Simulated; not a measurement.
What LDA and CCSD(T) cost for HfN3H6Br

HfN3H6Br (SMILES [NH2][Hf]([NH2])([NH2])[Br]) has 11 atoms, and is taken here as neutral and with spin multiplicity 1. A run at the CCSD(T)/def2-SVP level (136 basis functions) took 18 s, on 4 threads of an Intel Xeon Platinum 8375C (Ice Lake).

Neighbour distances: Hf–Br 2.55 Å, Hf–N 2.02 Å, N–H 1.01 Å. Single points, computed with an electronic-structure code. Settings: core potential. Each one ran with 4 threads of an Intel Xeon Platinum 8375C (Ice Lake).

Method      Basis                       Energy (hartree)  Correlation energy (hartree)  HOMO–LUMO gap (eV)  Dipole (D)  Wall time  Notes
LDA         def2-TZVPP (281 functions)  −2785.29079       –                             4.99                –           1.5 s
BLYP-D4     def2-TZVPP (281 functions)  −2790.30107       –                             5.02                –           2.4 s
B97M-V      def2-TZVPP (281 functions)  −2789.85310       –                             5.64                –           10 s
r²SCAN-D4   def2-TZVPP (281 functions)  −2790.25710       –                             5.58                3.13        5.0 s      also forces
HSE06-D4    def2-TZVPP (281 functions)  −2789.83250       –                             6.52                –           4.1 s
PBE0-D4     def2-TZVPP (281 functions)  −2789.83831       –                             7.31                –           3.6 s
r²SCAN0-D4  def2-TZVPP (281 functions)  −2790.18801       –                             7.67                –           5.5 s
B2PLYP      def2-TZVPP (281 functions)  −2789.72187       –                             –                   –           7.0 s      12 frozen orbitals
MP2         def2-TZVPP (281 functions)  −2788.28727       −1.25038                      –                   –           4.1 s      12 frozen orbitals
RPA@PBE     def2-TZVPP (281 functions)  −2788.87801       −1.91417                      –                   –           7.0 s      12 frozen orbitals
CCSD(T)     def2-SVP (136 functions)    −2787.53001       −1.03327                      –                   –           18 s       12 frozen orbitals

On like hardware and at like settings, B2PLYP/def2-TZVPP took about 4.7 times as long as LDA/def2-TZVPP, MP2/def2-TZVPP about 2.7 times and RPA@PBE/def2-TZVPP about 4.7 times. No ratio to LDA/def2-TZVPP is drawn for r²SCAN-D4/def2-TZVPP or CCSD(T)/def2-SVP, since the runs differ in settings.

The CCSD(T)/def2-SVP run was launched with:
    dft run in.yaml --threads 4 --pin off --events-out ev --progress --plain --max-ram 11315MiB

Each time is the wall time of a single run on a host shared with other jobs, which makes it rough. The program was a development build of December 2026, and later builds may differ in speed. Unless noted, its times include a search for a lower state from other starts. The results hold for the settings shown, and need not be converged.
